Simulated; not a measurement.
# What r²SCAN and CCSD(T) cost for Ge2Si2H

Ge2Si2H (SMILES [Si]1=[Ge]2[SiH][Ge]=12) has 5 atoms, and is taken here as neutral and with spin multiplicity 2. A run at the CCSD(T)/def2-SVP level (105 basis functions) finished in 23 s, on 2 threads of an Intel Xeon 6975P-C (Granite Rapids). Every run below took under a minute.

Neighbour distances: Ge–Ge 2.74 Å, Ge–Si 2.39 to 2.43 Å, Si–H 1.52 Å. Single points, computed with an electronic-structure code. Settings: unrestricted. Hardware for each run: 2 threads of an Intel Xeon 6975P-C (Granite Rapids).

| Method | Basis | Energy (hartree) | Correlation energy (hartree) | Dipole (D) | Wall time | Notes |
| --- | --- | --- | --- | --- | --- | --- |
| PBE0 | def2-TZVPD (203 functions) | −4732.80946 | – | 0.75 | 16 s | also forces |
| MP2 | def2-TZVPP (194 functions) | −4729.82249 | −0.69408 | – | 27 s | 28 frozen orbitals |
| CCSD(T) | def2-SVP (105 functions) | −4729.05354 | −0.65422 | – | 23 s | 28 frozen orbitals |

No ratio to PBE0/def2-TZVPD is drawn for MP2/def2-TZVPP or CCSD(T)/def2-SVP, since the runs differ in settings.

Another geometry was used too. Neighbour distances: Ge–Ge 2.64 Å, Ge–Si 2.38 to 2.40 Å, Si–H 1.50 Å. Single point, run with an electronic-structure code. Settings: def2-SVP (105 functions); unrestricted; no search from other starts. r²SCAN-D4 took 2.7 s on 2 threads of an Intel Xeon 6975P-C (Granite Rapids). Result: energy −4732.79656 hartree.

The CCSD(T)/def2-SVP run was launched with `dft run input.yaml --threads 2 --pin off --max-ram 4350MiB --events-out events.jsonl --progress --plain --runs-dir runs`.

Times are wall-clock times, each measured once on a shared host, where other jobs can slow it. The times of the program are those of a development build of December 2026. Unless noted, its times include a search for a lower state from other starts. The results hold for the settings shown, and need not be converged.
